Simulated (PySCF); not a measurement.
# C6H10O at 2 levels of theory: results, times and hardware

C6H10O (SMILES COCC=C1CC1) has 17 atoms, and is taken here as neutral and with spin multiplicity 1. A TDDFT calculation at the PBE0/def2-SVPD level (223 basis functions) needed 32 s in PySCF, on 1 thread of an Arm Neoverse V1. Every run below took under a minute.

Neighbour distances: C–O 1.40 to 1.41 Å, C–C 1.31 to 1.52 Å, C–H 1.08 to 1.10 Å. TDDFT calculations with polarisability, run with PySCF 2.14.0 (with in-house routines). Settings: def2-SVPD (223 functions); density fitting.

| Method | Lowest singlet excitation (eV) | HOMO–LUMO gap (eV) | Wall time | Hardware | Notes |
| --- | --- | --- | --- | --- | --- |
| PBE0 | 5.95 | 7.29 | 32 s | 1 thread, Arm Neoverse V1 | 6 singlets and 2 triplets |
| ωB97X-D | 6.43 | 11.08 | 46 s | 1 thread, Arm Neoverse N1 | 1 singlet; Tamm–Dancoff; continuum solvent, benzene |

No ratio is drawn from the two times, since the runs differ in hardware and settings.

Times are wall-clock times, each measured once on a shared host, where other jobs can slow it. The results hold for the settings shown, and need not be converged.
